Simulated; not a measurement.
GaGeNH5 at 2 levels of theory: results, times and hardware

GaGeNH5 (SMILES [H].[NH3]->[GeH][Ga]) has 8 atoms, and is taken here as neutral and with spin multiplicity 2. A run at the r²SCAN-D4/def2-SVP level (103 basis functions) took 3.6 s, on 2 threads of an Intel Xeon Platinum 8488C (Sapphire Rapids). Every run below took under a minute.

Neighbour distances: Ga–Ge 2.80 Å, Ge–N 2.14 Å, Ge–H 1.66 Å, N–H 1.01 to 1.05 Å. No bond of normal length joins GaGeNH4 and H, which come within 1.60 Å. Single points, computed with an electronic-structure code. Settings: unrestricted. Each run used 2 threads of an Intel Xeon Platinum 8488C (Sapphire Rapids).

Method     Basis                     Energy (hartree)  Wall time  Notes
r²SCAN-D4  def2-SVP (103 functions)  −4058.96275       3.6 s      no search from other starts
HF         STO-3G (46 functions)     −4009.25731       14 s

No cost ratio is given, since the runs differ in settings. ⟨S²⟩ of the unrestricted determinant reaches 1.99, against 0.75 for a pure spin state.

The r²SCAN-D4/def2-SVP run was launched with:
    dft run input.yaml --threads 2 --pin off --max-ram 4350MiB --events-out events.jsonl --progress --plain --runs-dir runs

Times are wall-clock times, each measured once on a host shared with other jobs, which makes it rough. The program was a development build of December 2026, and later builds may differ in speed. Unless noted, its times include a search for a lower state from other starts. The results hold for the settings shown, and need not be converged.
